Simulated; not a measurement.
What HF and r²SCAN cost for LiNH2S2O

LiNH2S2O has 7 atoms, and is taken here as neutral and with spin multiplicity 1. A run at the r²SCAN-D4/def2-SVP level (83 basis functions) took 1.8 s, on 2 threads of an Arm Neoverse V1.

Neighbour distances include: S–S 2.21 Å, S–O 1.48 Å, N–S 1.57 Å, Li–S 2.36 Å. Single points, run with an electronic-structure code. Hardware for each run: 2 threads of an Arm Neoverse V1.

Method     Basis                    Energy (hartree)  Wall time  Notes
r²SCAN-D4  def2-SVP (83 functions)  −934.61229        1.8 s      no search from other starts
HF         STO-3G (35 functions)    −922.32207        0.14 s

No cost ratio is given, since the runs differ in settings.

The r²SCAN-D4/def2-SVP run was launched with:
    dft run input.yaml --threads 2 --pin off --max-ram 4350MiB --events-out events.jsonl --progress --plain --runs-dir runs

Each time is the wall time of a single run on a shared host, where other jobs can slow it. The times of the program are those of a development build of December 2026. Unless noted, its times include a search for a lower state from other starts. Results belong to these settings; their convergence is not shown here.
